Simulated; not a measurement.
# What HF and r²SCAN cost for C6H5ClSi

C6H5ClSi (SMILES C#CC1=CC(Cl)=C[SiH2]1) has 13 atoms, and is taken here as neutral and with spin multiplicity 1. A run at the r²SCAN-D4/def2-SVP level (145 basis functions) finished in 3.9 s, on 2 threads of an Arm Neoverse V2.

Neighbour distances include: C–Cl 1.73 Å, Si–C 1.88 to 1.91 Å, C–C 1.20 to 1.45 Å, Si–H 1.46 Å. Single points, computed with an electronic-structure code. Each run used 2 threads of an Arm Neoverse V2.

| Method | Basis | Energy (hartree) | HOMO–LUMO gap (eV) | Wall time | Notes |
| --- | --- | --- | --- | --- | --- |
| r²SCAN-D4 | def2-SVP (145 functions) | −980.63817 | 2.87 | 3.9 s | no search from other starts |
| HF | STO-3G (53 functions) | −967.39774 | – | 0.34 s |  |

No cost ratio is given, since the runs differ in settings.

The r²SCAN-D4/def2-SVP run was launched with `dft run input.yaml --threads 2 --pin off --max-ram 5220MiB --events-out events.jsonl --progress --plain --runs-dir runs`.

Times are wall-clock times, each measured once on a shared host, where other jobs can slow it. The program was a development build of December 2026, and later builds may differ in speed. Unless noted, its times include a search for a lower state from other starts. Results belong to these settings; their convergence is not shown here.
